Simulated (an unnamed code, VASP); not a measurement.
What PBE and HSE06 cost for In3SbAs2

The system is a crystal of composition In3SbAs2. A run at the HSE06 level (6 atoms, 6×6×2 k mesh) finished in 3.9 min in the unnamed code, on 4 threads of an Intel Xeon Platinum 8259CL (Cascade Lake).

Cell: 6 atoms, space group P3m1, edges of 4.428, 4.428 and 10.857 Å, angles of 90°, 90° and 120°, 30.72 Å³ per atom. Single points with forces, stress and bands on a path, run with the unnamed code. Settings: a 6×6×2 k mesh; no spin polarisation. Each run used 4 threads of an Intel Xeon Platinum 8259CL (Cascade Lake).

Method  Basis        Gap (eV)  Pressure (GPa)  Largest force (eV/Å)  Wall time  Notes
PBE     PAW, 420 eV  none      1.8             0.038                 8.9 s
r²SCAN  PAW, 500 eV  none      0.0             0.001                 8.2 s      also fields on a grid
HSE06   PAW, 420 eV  none      −0.1            0.021                 3.9 min

No ratio to PBE is drawn for r²SCAN or HSE06, since the runs differ in settings.

Starting cell: 6 atoms, space group P3m1, edges of 4.484, 4.484 and 10.986 Å, angles of 90°, 90° and 120°, 31.88 Å³ per atom. Relaxation of cell and atoms, run with VASP 6.6.1. Settings: plane waves to 600 eV with PAW (As, In_d, Sb); a 6×6×2 k mesh; no spin polarisation. r²SCAN result: relaxed volume 30.75 Å³/atom, no gap.

The HSE06 run was launched with:
    dft run input.yaml --threads 4 --pin off --max-ram 6451MiB --backend cpu --events-out ev --progress --plain --runs-dir out

Times are wall-clock times, each measured once on a host shared with other jobs, which makes it rough. The unnamed code was a development build of December 2026, and later builds may differ in speed. The results hold for the settings shown, and need not be converged.
